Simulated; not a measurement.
# The cost of calculations on CaSi7O15

The system is a supercell of composition CaSi7O15 with a charge of −1 per cell. A run at the HSE06 level (23 atoms, 1×1×1 shifted k mesh) took 29 s, on 8 threads of an Arm Neoverse V2, building on an earlier run.

Cell: 23 atoms, edges of 8.726, 8.726 and 7.186 Å, angles of 65.7°, 65.7° and 48.6°, 15.93 Å³ per atom. Single points with forces, computed with an electronic-structure code. Settings: a 1×1×1 shifted k mesh; spin-polarised; total moment held. Each run used 8 threads of an Arm Neoverse V2.
- PBE (plane waves to 550 eV with PAW (an earlier set)): 5.7 s; gap 1.76 eV, largest force 0.040 eV/Å, net moment 1.00 μB
- r²SCAN (plane waves to 500 eV with PAW (an earlier set)): 7.0 s; gap 2.59 eV, largest force 0.601 eV/Å, net moment 1.00 μB
- HSE06 (plane waves to 420 eV with PAW (an earlier set); started from an earlier run; also populations, field gradients and analysis of states): 29 s; gap 3.18 eV, largest force 0.721 eV/Å, net moment 1.00 μB

No ratio to PBE is drawn for r²SCAN or HSE06, since the runs differ in settings.

The HSE06 run was launched with `dft run input.yaml --threads 8 --pin off --max-ram 19783MiB --backend cpu --events-out ev --progress --plain --runs-dir out`.

Each time is the wall time of a single run on a shared host, where other jobs can slow it. The program was a development build of December 2026, and later builds may differ in speed. With spin, its times can include a search for a lower state. Gaps lie between the cell's highest filled and lowest empty level on the k mesh. The 1×1×1 mesh is coarse, and a denser one would cost more. Results belong to these settings; their convergence is not shown here.
